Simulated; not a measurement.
# Zr2S4: results and run times by method

Zr2S4 has 6 atoms, and is taken here as neutral and with spin multiplicity 5, which need not be its ground state. A run at the CCSD(T)/def2-SVP level (134 basis functions) needed 1.7 min, on 4 threads of an Intel Xeon Platinum 8488C (Sapphire Rapids), building on an earlier run. Every run below took under five minutes.

Neighbour distances: Zr–Zr 2.92 Å, Zr–S 2.43 to 2.57 Å. Single points, run with an electronic-structure code. Settings: unrestricted; no search from other starts; core potential; started from an earlier run. Each one ran with 4 threads of an Intel Xeon Platinum 8488C (Sapphire Rapids).

| Method | Basis | Energy (hartree) | Correlation energy (hartree) | Wall time | Notes |
| --- | --- | --- | --- | --- | --- |
| PBE-D4 | def2-TZVP (228 functions) | −1686.47428 | – | 12 s |  |
| r²SCAN-D4 | def2-TZVP (228 functions) | −1687.05558 | – | 44 s |  |
| CAM-B3LYP-D4 | def2-TZVP (228 functions) | −1687.04549 | – | 68 s |  |
| PBE0-D4 | def2-TZVP (228 functions) | −1686.53757 | – | 31 s |  |
| ωB97M-V | def2-TZVP (228 functions) | −1686.83988 | – | 55 s |  |
| MP2 | def2-TZVP (228 functions) | −1684.65592 | −1.21946 | 20 s | 20 frozen orbitals |
| CCSD(T) | def2-SVP (134 functions) | −1683.88914 | −1.01812 | 1.7 min | 20 frozen orbitals |

No ratio to PBE-D4/def2-TZVP is drawn for the higher levels, because of different settings or a start from an earlier run. The T1 diagnostic reaches 0.061, so coupled cluster is less dependable here than usual.

The CCSD(T)/def2-SVP run was launched with `dft run in.yaml --threads 4 --pin off --events-out ev --progress --plain --max-ram 4787MiB`.

Each time is the wall time of a single run on a shared host, where other jobs can slow it. The times of the program are those of a development build of December 2026. Results belong to these settings; their convergence is not shown here.
